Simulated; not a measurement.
# Timings for C3H5Cl: PBE0 and PBE-QIDH

C3H5Cl has 9 atoms, and is taken here with a charge of −1 and with spin multiplicity 2. A run at the PBE-QIDH/aug-cc-pVDZ level (141 basis functions) finished in 7.0 s, on 4 threads of an Arm Neoverse V2. Every run below took under a minute.

Neighbour distances: C–Cl 1.77 Å, C–C 1.33 to 1.50 Å, C–H 1.08 to 1.10 Å. Single point, run with an electronic-structure code. Settings: def2-TZVPD (202 functions); unrestricted; no search from other starts. PBE0 took 13 s on 2 threads of an Arm Neoverse V2. Result: energy −577.22655 hartree.

Another geometry was used too. Neighbour distances: C–Cl 1.67 Å, C–C 1.27 to 1.43 Å, C–H 1.04 to 1.05 Å. The geometry need not be a minimum. Single point, computed with an electronic-structure code. Settings: aug-cc-pVDZ (141 functions); unrestricted; no search from other starts. PBE-QIDH (8 frozen orbitals) took 7.0 s on 4 threads of an Arm Neoverse V2. Result: energy −577.04423 hartree.

The PBE-QIDH/aug-cc-pVDZ run was launched with `dft run in.yaml --threads 4 --pin off --events-out ev --progress --plain --max-ram 10444MiB`.

Times are wall-clock times, each measured once on a host shared with other jobs, which makes it rough. The program was a development build of December 2026, and later builds may differ in speed. The results hold for the settings shown, and need not be converged.
